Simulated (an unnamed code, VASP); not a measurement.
# What r²SCAN cost for Pd22

The system is an interface cell of composition Pd22. A relaxation of the atoms and part of the cell at the r²SCAN+rVV10 level (22 atoms, 16×6×5 k mesh) needed 26 min in the unnamed code, on 4 threads of an Intel Xeon Platinum 8488C (Sapphire Rapids).

Starting cell: 22 atoms, edges of 2.752, 8.256 and 14.440 Å, angles of 90°. Relaxation of the atoms and part of the cell, run with the unnamed code. Settings: plane waves to 500 eV with PAW (an earlier set); a 16×6×5 k mesh; no spin polarisation. r²SCAN+rVV10 took 26 min on 4 threads of an Intel Xeon Platinum 8488C (Sapphire Rapids). Result: no gap.

Another structure of this composition: 22 atoms, edges of 2.787, 8.362 and 16.256 Å, angles of 90°. Single point with forces, stress and fields on a grid, computed with VASP 6.6.1. Settings: plane waves to 400 eV with PAW (Pd); a 12×4×4 k mesh; no spin polarisation; PBE. Result: no gap, largest force 0.007 eV/Å.

The r²SCAN+rVV10 run was launched with `dft run input.yaml --threads 4 --pin off --max-ram 12288MiB --backend cpu --events-out ev --progress --plain --runs-dir out`.

Each time is the wall time of a single run on a host shared with other jobs, which makes it rough. The times of the unnamed code are those of a development build of December 2026. Results belong to these settings; their convergence is not shown here.
